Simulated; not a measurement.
# Timings for GeTe2: PBE, PBE0 and more

GeTe2 has 3 atoms, and is taken here with a charge of −1 and with spin multiplicity 2. A run at the PBE0-D4/def2-TZVPD level (172 basis functions) finished in 8.0 s, on 4 threads of an Arm Neoverse V1, building on an earlier run. Every run below took under a minute.

Neighbour distances: Te–Te 2.80 Å, Ge–Te 2.56 Å. Single points, computed with an electronic-structure code. Settings: def2-TZVPD (172 functions); unrestricted; no search from other starts; core potential; started from an earlier run. Each one ran with 4 threads of an Arm Neoverse V1.
- PBE-D4: 14 s; energy −2612.86333 hartree
- r²SCAN-D4: 12 s; energy −2613.38166 hartree
- PBE0-D4: 8.0 s; energy −2612.94677 hartree

No ratio to PBE-D4 is drawn for r²SCAN-D4 or PBE0-D4, because of a start from an earlier run. The highest filled level lies above zero in at least one run, where the extra charge is then held only by the finite basis.

The PBE0-D4 run was launched with `dft run in.yaml --threads 4 --pin off --events-out ev --progress --plain --max-ram 3916MiB`.

Each time is the wall time of a single run on a host shared with other jobs, which makes it rough. The program was a development build of December 2026, and later builds may differ in speed. The results hold for the settings shown, and need not be converged.
